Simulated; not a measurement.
# What PBE and r²SCAN cost for Ge3Si2

The system is a crystal of composition Ge3Si2. A run at the r²SCAN level (10 atoms, 12×12×12 k mesh) needed 3.1 min, on 1 thread of an Intel Xeon 6975P-C (Granite Rapids).

Cell: 10 atoms, space group Imma, edges of 14.379 Å, angles of 164.1°, 164.1° and 22.6°, 22.36 Å³ per atom. Single points, computed with an electronic-structure code. Settings: a 12×12×12 k mesh; no spin polarisation. Hardware for each run: 1 thread of an Intel Xeon 6975P-C (Granite Rapids).

| Method | Basis | Gap (eV) | Pressure (GPa) | Largest force (eV/Å) | Wall time | Notes |
| --- | --- | --- | --- | --- | --- | --- |
| PBE | PAW, 420 eV | 0.29 | – | – | 2.6 min | started from an earlier run; also bands on a path |
| r²SCAN | PAW, 500 eV | 0.47 | −2.4 | 0.097 | 3.1 min | also forces and stress |

No ratio is drawn from the two times, since the runs differ in settings.

The r²SCAN run was launched with `dft run input.yaml --threads 1 --pin off --max-ram 2560MiB --backend cpu --events-out ev --progress --plain --runs-dir out`.

Each time is the wall time of a single run on a host shared with other jobs, which makes it rough. The times of the program are those of a development build of December 2026. Gaps are read on the k mesh, which can miss the band edges. Results belong to these settings; their convergence is not shown here.
